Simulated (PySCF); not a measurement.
# Timings for C3H4F3O: ωB97X and HSE06

C3H4F3O (SMILES CC(=[OH+])C(F)(F)F) has 11 atoms, and is taken here with a charge of +1 and with spin multiplicity 1. A run at the HSE06/ma-def2-SVP level (146 basis functions) took 11 s in PySCF, on 1 thread of an Arm Neoverse N1.

Neighbour distances include: C–F 1.31 to 1.33 Å, C–O 1.25 Å, C–C 1.45 to 1.55 Å, O–H 0.99 Å. Single points, run with PySCF 2.14.0 (with in-house routines). Settings: density fitting. Each one ran with 1 thread of an Arm Neoverse N1.

| Method | Basis | Energy (hartree) | HOMO–LUMO gap (eV) | Wall time | Notes |
| --- | --- | --- | --- | --- | --- |
| HSE06 | ma-def2-SVP (146 functions) | −490.46408 | 7.09 | 11 s | continuum solvent, water |
| ωB97X-D3(BJ) | def2-TZVP (241 functions) | −491.46170 | 12.52 | 21 s |  |

No ratio is drawn from the two times, since the runs differ in settings.

Each time is the wall time of a single run on a host shared with other jobs, which makes it rough. Results belong to these settings; their convergence is not shown here.
